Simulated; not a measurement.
# The cost of calculations on C2CaGa

C2CaGa has 4 atoms, and is taken here with a charge of −1 and with spin multiplicity 1. A run at the r²SCAN-D4/def2-SVPD level (105 basis functions) needed 2.5 s, on 2 threads of an Arm Neoverse V2. Every run below took under ten seconds.

Neighbour distances: Ga–C 2.02 to 2.08 Å, Ca–C 2.44 Å, C–C 1.32 Å. Single points, computed with an electronic-structure code. Each one ran with 2 threads of an Arm Neoverse V2.

| Method | Basis | Energy (hartree) | Wall time | Notes |
| --- | --- | --- | --- | --- |
| r²SCAN-D4 | def2-SVPD (105 functions) | −2678.10329 | 2.5 s | no search from other starts |
| HF | STO-3G (41 functions) | −2645.38809 | 1.2 s |  |

No cost ratio is given, since the runs differ in settings.

The r²SCAN-D4/def2-SVPD run was launched with `dft run input.yaml --threads 2 --pin off --max-ram 4350MiB --events-out events.jsonl --progress --plain --runs-dir runs`.

Times are wall-clock times, each measured once on a shared host, where other jobs can slow it. The program was a development build of December 2026, and later builds may differ in speed. Unless noted, its times include a search for a lower state from other starts. Results belong to these settings; their convergence is not shown here.
